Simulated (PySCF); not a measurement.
# CH3AlBr2O at 9 levels of theory: results, times and hardware

CH3AlBr2O has 8 atoms, and is taken here as neutral and with spin multiplicity 1. A run at the CCSD(T)/def2-TZVPP level (242 basis functions) finished in 15 min in PySCF, on 2 threads of an AMD EPYC 7R43 (Zen 3).

Neighbour distances: Al–Br 2.23 to 2.24 Å, Al–O 1.67 Å, C–O 1.40 Å, C–H 1.09 to 1.10 Å. Single points, computed with PySCF 2.14.0. Settings: def2-TZVPP (242 functions); density fitting. Each one ran with 2 threads of an AMD EPYC 7R43 (Zen 3).

| Method | Energy (hartree) | Correlation energy (hartree) | HOMO–LUMO gap (eV) | Dipole (D) | Wall time | Notes |
| --- | --- | --- | --- | --- | --- | --- |
| PBE-D4 | −5505.07633 | – | 5.18 | 1.55 | 29 s |  |
| SVWN5 | −5497.07718 | – | 5.05 | 1.64 | 23 s |  |
| r²SCAN-D4 | −5506.00530 | – | 5.94 | 1.63 | 43 s |  |
| B3LYP-D4 | −5506.21025 | – | 6.96 | 1.63 | 19 s |  |
| PBE0-D4 | −5505.28571 | – | 7.50 | 1.60 | 18 s |  |
| ωB97M-V | −5505.77614 | – | 11.43 | 1.65 | 93 s |  |
| B2PLYP | −5505.08416 | – | – | – | 20 s | 35 frozen orbitals |
| MP2 | −5502.27903 | −0.79465 | – | – | 7.5 s | 35 frozen orbitals |
| CCSD(T) | −5502.35594 | −0.87156 | – | – | 15 min | 35 frozen orbitals |

On like hardware and at like settings, B2PLYP took about 0.71 times as long as PBE-D4, MP2 about 0.26 times and CCSD(T) about 31 times. A ratio under one can come from fewer iterations or a quieter host. MP2 gives 91 % of the correlation energy of CCSD(T).

The CCSD(T) run was launched with `python input.py`.

Times are wall-clock times, each measured once on a host shared with other jobs, which makes it rough. Results belong to these settings; their convergence is not shown here.
